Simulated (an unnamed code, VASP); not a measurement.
# How long does r²SCAN take for TiBr?

The system is a crystal of composition TiBr. A relaxation of cell and atoms at the r²SCAN level (4 atoms, 12×12×8 k mesh) finished in 12 min in the unnamed code, on 1 thread of an Arm Neoverse V1.

Starting cell: 4 atoms, space group P6_3/mmc, edges of 3.585, 3.585 and 6.458 Å, angles of 90°, 90° and 120°, 17.97 Å³ per atom. Relaxation of cell and atoms, run with the unnamed code. Further output: populations. Settings: plane waves to 500 eV with PAW; a 12×12×8 k mesh; spin-polarised. r²SCAN took 12 min on 1 thread of an Arm Neoverse V1. Result: relaxed volume 18.69 Å³/atom, no gap, net moment 2.10 μB.

Starting cell: 4 atoms, space group P6_3/mmc, edges of 4.392, 4.392 and 4.906 Å, angles of 90°, 90° and 120°, 20.49 Å³ per atom. Relaxation of cell and atoms, run with VASP 6.6.1. Settings: plane waves to 500 eV with PAW (Br, Ti_sv); a 12×12×10 k mesh; no spin polarisation; PBE with 1 MPI rank on an AMD EPYC (Zen 5). Result: relaxed volume 20.50 Å³/atom, no gap.

The r²SCAN run was launched with `dft run input.yaml --threads 1 --pin off --max-ram 2560MiB --backend cpu --events-out ev --progress --plain --runs-dir out`.

Times are wall-clock times, each measured once on a host shared with other jobs, which makes it rough. The unnamed code was a development build of December 2026, and later builds may differ in speed. With spin, its times can include a search for a lower state. Some runs may not have reached the lowest state. Results belong to these settings; their convergence is not shown here.
